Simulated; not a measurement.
# How long does HSE06 take for ZnGa32As32?

The system is a supercell of composition ZnGa32As32. A run at the HSE06 level (65 atoms, 1×1×1 shifted k mesh) needed 65 s, on one NVIDIA GB300 GPU and 8 threads of an Arm Neoverse V2. Every run below took under five minutes.

Cell: 65 atoms, edges of 11.320 Å, angles of 90°, 22.32 Å³ per atom. Single point with forces, populations and analysis of states, run with an electronic-structure code. Settings: plane waves to 420 eV with PAW; a 1×1×1 shifted k mesh; no spin polarisation; symmetry off. HSE06 took 65 s on one NVIDIA GB300 GPU and 8 threads of an Arm Neoverse V2. Result: largest force 0.081 eV/Å.

At one k point in this cell, the results of HSE06 may be off.

Starting cell: 65 atoms, edges of 11.320 Å, angles of 90°, 22.32 Å³ per atom. Its atoms' positions may differ from those above. Relaxation of the atoms, computed with an electronic-structure code. Further output: populations. Settings: plane waves to 420 eV with PAW; a 1×1×1 shifted k mesh; no spin polarisation; symmetry off. PBEsol took 8.3 s on one NVIDIA H100 GPU and 4 threads of an AMD EPYC 7R13 (Zen 3). Result: gap 0.42 eV.

The HSE06 run was launched with `dft run in.yaml --threads 8 --pin off --max-ram 118750MiB --runs-dir r --events-out ev --progress --plain --backend cuda --devices 0,`.

Times are wall-clock times, each measured once on a host shared with other jobs, which makes it rough. Other jobs may have used the GPU too. The program was a development build of December 2026, and later builds may differ in speed. Gaps lie between the cell's highest filled and lowest empty level on the k mesh. Results belong to these settings; their convergence is not shown here.
